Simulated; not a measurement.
# C3H4FN: results and run times by method

C3H4FN (SMILES C#CC(N)F) has 9 atoms, and is taken here as neutral and with spin multiplicity 1. A run at the CCSD(T)/def2-SVP level (90 basis functions) took 5.1 s, on 2 threads of an Arm Neoverse V2.

Neighbour distances include: C–F 1.38 Å, C–N 1.41 Å, C–C 1.21 to 1.47 Å, N–H 1.01 Å. Single points, computed with an electronic-structure code. Each run used 2 threads of an Arm Neoverse V2.

| Method | Basis | Energy (hartree) | Correlation energy (hartree) | Wall time | Notes |
| --- | --- | --- | --- | --- | --- |
| MP2 | def2-TZVPP (211 functions) | −270.78063 | −0.92799 | 3.3 s | 5 frozen orbitals |
| CCSD(T) | def2-SVP (90 functions) | −270.32527 | −0.79435 | 5.1 s | 5 frozen orbitals |

No ratio is drawn from the two times, since the runs differ in settings.

Another geometry was used too. Neighbour distances include: C–F 1.38 Å, C–N 1.44 Å, C–C 1.20 to 1.46 Å, N–H 1.01 Å. Single point, computed with an electronic-structure code. Settings: def2-SVP (90 functions); no search from other starts. r²SCAN-D4 took 1.3 s on 2 threads of an Arm Neoverse V2. Result: energy −270.88002 hartree, HOMO–LUMO gap 6.01 eV.

The CCSD(T)/def2-SVP run was launched with `dft run input.yaml --threads 2 --pin off --max-ram 5220MiB --events-out events.jsonl --progress --plain --runs-dir runs`.

Each time is the wall time of a single run on a host shared with other jobs, which makes it rough. The program was a development build of December 2026, and later builds may differ in speed. Unless noted, its times include a search for a lower state from other starts. The results hold for the settings shown, and need not be converged.
